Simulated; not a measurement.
# The cost of calculations on C3H14BNSi

C3H14BNSi (SMILES C[NH2+][BH2-]C(C)[SiH3]) has 20 atoms, and is taken here as neutral and with spin multiplicity 1. A run at the r²SCAN-D4/def2-SVP level (158 basis functions) needed 2.3 s, on 4 threads of an Arm Neoverse V1. Every run below took under ten seconds.

Neighbour distances include: Si–C 1.90 Å, C–N 1.46 Å, C–C 1.54 Å, B–N 1.64 Å. Single points, computed with an electronic-structure code. Hardware for each run: 4 threads of an Arm Neoverse V1.
- r²SCAN-D4 (def2-SVP, 158 functions; no search from other starts): 2.3 s; energy −491.44557 hartree
- HF (STO-3G, 48 functions): 0.22 s; energy −484.11398 hartree

No ratio is drawn from the two times, since the runs differ in settings.

The r²SCAN-D4/def2-SVP run was launched with `dft run input.yaml --threads 4 --pin off --max-ram 7830MiB --events-out events.jsonl --progress --plain --runs-dir runs`.

Each time is the wall time of a single run on a host shared with other jobs, which makes it rough. The program was a development build of December 2026, and later builds may differ in speed. Unless noted, its times include a search for a lower state from other starts. Results belong to these settings; their convergence is not shown here.
